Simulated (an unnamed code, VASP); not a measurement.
How long does HSE06 take for LaTe?

The system is a crystal of composition LaTe. A run at the HSE06 level (2 atoms, 6×6×6 k mesh) finished in 51 min in VASP, with 1 MPI rank on an AMD EPYC (Zen 5).

Cell: 2 atoms, space group P-6m2, edges of 4.340, 4.340 and 4.218 Å, angles of 90°, 90° and 120°, 34.41 Å³ per atom. Single points with forces and stress, computed with VASP 6.6.1. Settings: no spin polarisation.

Method  Basis                 k mesh   Gap (eV)  Pressure (GPa)  Wall time  Hardware
PBE     PAW (La, Te), 500 eV  10×10×8  none      0.0             26 s       1 MPI rank, Intel Xeon
PBEsol  PAW (La, Te), 500 eV  10×10×8  none      −2.5            33 s       1 MPI rank, Intel Xeon
r²SCAN  PAW (La, Te), 550 eV  10×10×8  none      0.2             4.9 min    1 MPI rank, AMD EPYC (Zen 5)
HSE06   PAW (La, Te), 400 eV  6×6×6    none      −0.9            51 min     1 MPI rank, AMD EPYC (Zen 5)

No ratio to PBE is drawn for r²SCAN or HSE06, since the runs differ in hardware and settings. The times of r²SCAN and HSE06 include a first step with PBE, which took 47 s and 12 s.

The cell is the same as above. Single points with forces, stress, populations and fields on a grid, computed with the unnamed code. Settings: no spin polarisation. Each run used 2 threads of an Arm Neoverse V1.

Method  Basis        k mesh   Gap (eV)  Pressure (GPa)  Notes
PBE     PAW, 420 eV  10×10×8  none      0.0             also bands on a path, DOS and Bader charges
r²SCAN  PAW, 500 eV  10×10×8  none      0.3
HSE06   PAW, 420 eV  6×6×6    none      −0.7

No ratio to PBE is drawn for r²SCAN or HSE06, since the runs differ in settings.

Each step of the HSE06 (VASP) run was launched with:
    mpirun -np 1 vasp_std > vasp.out

Each time is the wall time of a single run on a host shared with other jobs, which makes it rough. The results hold for the settings shown, and need not be converged.
